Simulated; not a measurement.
# W2F2 at 8 levels of theory: results, times and hardware

W2F2 has 4 atoms, and is taken here with a charge of +1 and with spin multiplicity 4, which need not be its ground state. A run at the CCSD(T)/def2-TZVP level (142 basis functions) took 5.2 min, on 4 threads of an Intel Xeon at 2.5 GHz, building on an earlier run. Every run below took under ten minutes.

Neighbour distances: W–W 2.28 Å, W–F 1.83 Å. Single points, computed with an electronic-structure code. Settings: def2-TZVP (142 functions); unrestricted; no search from other starts; core potential; started from an earlier run. Each one ran with 4 threads of an Intel Xeon at 2.5 GHz.

| Method | Energy (hartree) | Correlation energy (hartree) | Wall time | Notes |
| --- | --- | --- | --- | --- |
| PBE-D4 | −333.55998 | – | 4.2 s |  |
| revPBE-D4 | −333.75017 | – | 4.5 s |  |
| r²SCAN-D4 | −333.64001 | – | 13 s |  |
| CAM-B3LYP-D4 | −333.46211 | – | 21 s |  |
| PBE0-D4 | −333.41963 | – | 16 s |  |
| B2PLYP | −333.24245 | – | 13 s | 2 frozen orbitals |
| RPA@PBE | −333.06270 | −1.76107 | 8.1 s | 2 frozen orbitals |
| CCSD(T) | −332.64321 | −1.18978 | 5.2 min | 2 frozen orbitals |

No ratio to PBE-D4 is drawn for the higher levels, because of different settings or a start from an earlier run. ⟨S²⟩ of the unrestricted determinant reaches 4.98, against 3.75 for a pure spin state. The T1 diagnostic reaches 0.075, so coupled cluster is less dependable here than usual.

The CCSD(T) run was launched with `dft run in.yaml --threads 4 --pin off --events-out ev --progress --plain --max-ram 3916MiB`.

Each time is the wall time of a single run on a host shared with other jobs, which makes it rough. The program was a development build of December 2026, and later builds may differ in speed. The results hold for the settings shown, and need not be converged.
